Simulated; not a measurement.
The cost of calculations on CsLi

CsLi (SMILES [Li][Cs]) has 2 atoms, and is taken here as neutral and with spin multiplicity 1. A run at the B2PLYP/def2-TZVPP level (55 basis functions) finished in 4.6 s, on 1 thread of an Intel Xeon at 2.5 GHz (Skylake/Cascade Lake). Every run below took under a minute.

Neighbour distances: Cs–Li 3.74 Å. Single points, run with an electronic-structure code. Settings: core potential. Hardware for each run: 1 thread of an Intel Xeon at 2.5 GHz (Skylake/Cascade Lake).

Method     Basis                      Energy (hartree)  Wall time  Notes
LDA        def2-TZVPP (55 functions)  −27.44244         1.6 s
PBE-D4     def2-TZVPP (55 functions)  −27.63378         4.2 s
r²SCAN-D4  def2-TZVPP (55 functions)  −27.64756         6.5 s
B3LYP-D4   def2-TZVPP (55 functions)  −27.66515         3.0 s
PBE0-D4    def2-SVP (33 functions)    −27.62162         2.2 s
ωB97M-V    def2-TZVPP (55 functions)  −27.56613         12 s
B2PLYP     def2-TZVPP (55 functions)  −27.57168         4.6 s      no frozen orbitals

At the same numerical settings on the same kind of machine, r²SCAN-D4/def2-TZVPP took about 1.5 times as long as PBE-D4/def2-TZVPP, ωB97M-V/def2-TZVPP about 2.8 times and B2PLYP/def2-TZVPP about 1.1 times. No ratio to PBE-D4/def2-TZVPP is drawn for PBE0-D4/def2-SVP, since the runs differ in settings.

The B2PLYP/def2-TZVPP run was launched with:
    dft run input.yaml --threads 1 --pin off --max-ram 2560MiB --backend cpu --events-out ev --progress --plain --runs-dir out

Each time is the wall time of a single run on a host shared with other jobs, which makes it rough. The program was a development build of December 2026, and later builds may differ in speed. Unless noted, its times include a search for a lower state from other starts. Results belong to these settings; their convergence is not shown here.
